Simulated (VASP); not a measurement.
# Sn3Si13 at 2 levels of theory: results, times and hardware

The system is a periodic cell of composition Sn3Si13. A run at the HSE06 level (64 atoms, 1×1×1 k mesh) took 9.6 min in VASP, on one NVIDIA H100 GPU and 1 MPI rank on an AMD EPYC 7R13 (Zen 3). Every run below took under ten minutes.

Cell: 64 atoms, space group P1, edges of 11.283 Å, angles of 90°, 22.44 Å³ per atom. Single points with forces and stress, computed with VASP 6.6.1. Settings: plane waves to 520 eV with PAW (Si, Sn_d); no spin polarisation.
- PBEsol (1×1×1 shifted mesh): 5.4 min with 1 MPI rank on an Intel Xeon 6975P-C (Granite Rapids); gap 1.27 eV, pressure 0.0 GPa, largest force 0.020 eV/Å
- HSE06 (1×1×1 mesh; PRECFOCK = Fast): 9.6 min on one NVIDIA H100 GPU and 1 MPI rank on an AMD EPYC 7R13 (Zen 3); gap 0.95 eV, pressure 0.4 GPa, largest force 0.070 eV/Å

No ratio is drawn from the two times, since the runs differ in hardware and settings. The time of HSE06 includes a first step with PBE, which took 67 s.

Each step of the HSE06 run was launched with `mpirun -np 1 vasp_gam > vasp.out`.

Times are wall-clock times, each measured once on a shared host, where other jobs can slow it. Other jobs may have used the GPU too. Gaps are read on the k mesh, which can miss the band edges. Results belong to these settings; their convergence is not shown here.
